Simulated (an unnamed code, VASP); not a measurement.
# What PBE and r²SCAN cost for LiBH4

The system is a crystal of composition LiBH4. A run at the r²SCAN level (12 atoms, 5×7×7 k mesh) took 25 s in the unnamed code, on 1 thread of an Intel Xeon Platinum 8259CL (Cascade Lake).

Cell: 12 atoms, space group Ama2, edges of 6.449, 3.747 and 3.747 Å, angles of 90.2°, 90° and 90°, 7.55 Å³ per atom. Single points with forces, stress, populations and field gradients, run with the unnamed code. Settings: a 5×7×7 k mesh; no spin polarisation. Each run used 1 thread of an Intel Xeon Platinum 8259CL (Cascade Lake).
- PBE (plane waves to 420 eV with PAW): 11 s; gap 5.05 eV, pressure 3.0 GPa, largest force 0.003 eV/Å
- PBEsol (plane waves to 420 eV with PAW; also fields on a grid): 12 s; gap 4.79 eV, pressure 2.4 GPa, largest force 0.152 eV/Å
- r²SCAN (plane waves to 500 eV with PAW): 25 s; gap 5.43 eV, pressure 1.9 GPa, largest force 0.155 eV/Å

No ratio to PBE is drawn for r²SCAN, since the runs differ in settings.

Starting cell: 12 atoms, space group Ama2, edges of 6.433, 3.738 and 3.738 Å, angles of 90.2°, 90° and 90°, 7.49 Å³ per atom. Relaxation of cell and atoms, computed with VASP 6.6.1. Settings: plane waves to 600 eV with PAW (B, H, Li_sv); a 3×5×5 k mesh; no spin polarisation. r²SCAN result: relaxed volume 8.17 Å³/atom, gap 6.08 eV.

The r²SCAN (unnamed code) run was launched with `dft run input.yaml --threads 1 --pin off --max-ram 2560MiB --backend cpu --events-out ev --progress --plain --runs-dir out`.

Times are wall-clock times, each measured once on a shared host, where other jobs can slow it. The times of the unnamed code are those of a development build of December 2026. Gaps are read on the k mesh, which can miss the band edges. The results hold for the settings shown, and need not be converged.
